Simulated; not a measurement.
# What PBE and RPA@PBE cost for Cu2Te

Cu2Te has 3 atoms, and is taken here as neutral and with spin multiplicity 5, which need not be its ground state. A run at the RPA@PBE/def2-TZVP level (140 basis functions) took 8.5 s, on 2 threads of an Arm Neoverse V2, building on an earlier run. Every run below took under a minute.

Neighbour distances: Cu–Te 2.72 Å, Cu–Cu 2.47 Å. Single points, run with an electronic-structure code. Settings: unrestricted; no search from other starts. Each one ran with 2 threads of an Arm Neoverse V2.

| Method | Basis | Energy (hartree) | Correlation energy (hartree) | Wall time | Notes |
| --- | --- | --- | --- | --- | --- |
| BLYP-D4 | def2-TZVP (140 functions) | −3549.18321 | – | 4.2 s | core potential; started from an earlier run |
| PBE-D4 | def2-TZVP (140 functions) | −3548.54123 | – | 4.3 s | core potential; started from an earlier run |
| r²SCAN-D4 | def2-TZVP (140 functions) | −3549.10412 | – | 12 s | core potential; started from an earlier run |
| HF | STO-3G (63 functions) | −9788.07075 | – | 9.0 s |  |
| BHLYP-D4 | def2-TZVP (140 functions) | −3548.81173 | – | 13 s | core potential; started from an earlier run |
| PBE0-D4 | def2-TZVP (140 functions) | −3548.52773 | – | 9.0 s | core potential; started from an earlier run |
| r²SCANh-D4 | def2-TZVP (140 functions) | −3549.04113 | – | 14 s | core potential; started from an earlier run |
| PBE-QIDH | def2-TZVP (140 functions) | −3547.76859 | – | 15 s | 22 frozen orbitals; core potential; started from an earlier run |
| RPA@PBE | def2-TZVP (140 functions) | −3546.32434 | −1.66713 | 8.5 s | 22 frozen orbitals; core potential; started from an earlier run |

No ratio to PBE-D4/def2-TZVP is drawn for the higher levels, because of a start from an earlier run. ⟨S²⟩ of the unrestricted determinant reaches 8.01, against 6.00 for a pure spin state.

The RPA@PBE/def2-TZVP run was launched with `dft run in.yaml --threads 2 --pin off --events-out ev --progress --plain --max-ram 4352MiB`.

Each time is the wall time of a single run on a shared host, where other jobs can slow it. The times of the program are those of a development build of December 2026. Results belong to these settings; their convergence is not shown here.
